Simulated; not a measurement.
# How long does PBE0 take for Al3Si?

Al3Si has 4 atoms, and is taken here with a charge of −1 and with spin multiplicity 3, which need not be its ground state. A run at the PBE0-D4/def2-TZVPD level (172 basis functions) needed 6.0 s, on 4 threads of an Intel Xeon 6975P-C (Granite Rapids). Every run below took under ten seconds.

Neighbour distances: Al–Si 2.38 to 2.69 Å, Al–Al 2.55 Å. Single points, computed with an electronic-structure code. Settings: def2-TZVPD (172 functions); unrestricted; no search from other starts. Each run used 4 threads of an Intel Xeon 6975P-C (Granite Rapids).

| Method | Energy (hartree) | Wall time | Notes |
| --- | --- | --- | --- |
| PBE-D4 | −1016.27041 | 6.5 s | started from an earlier run |
| r²SCAN-D4 | −1016.69619 | 7.0 s | started from an earlier run |
| PBE0-D4 | −1016.34856 | 6.0 s |  |

No ratio to PBE-D4 is drawn for r²SCAN-D4 or PBE0-D4, because of different settings or a start from an earlier run. The highest filled level lies above zero in at least one run, where the extra charge is then held only by the finite basis.

The PBE0-D4 run was launched with `dft run in.yaml --threads 4 --pin off --events-out ev --progress --plain --max-ram 3916MiB`.

Each time is the wall time of a single run on a shared host, where other jobs can slow it. The times of the program are those of a development build of December 2026. The results hold for the settings shown, and need not be converged.
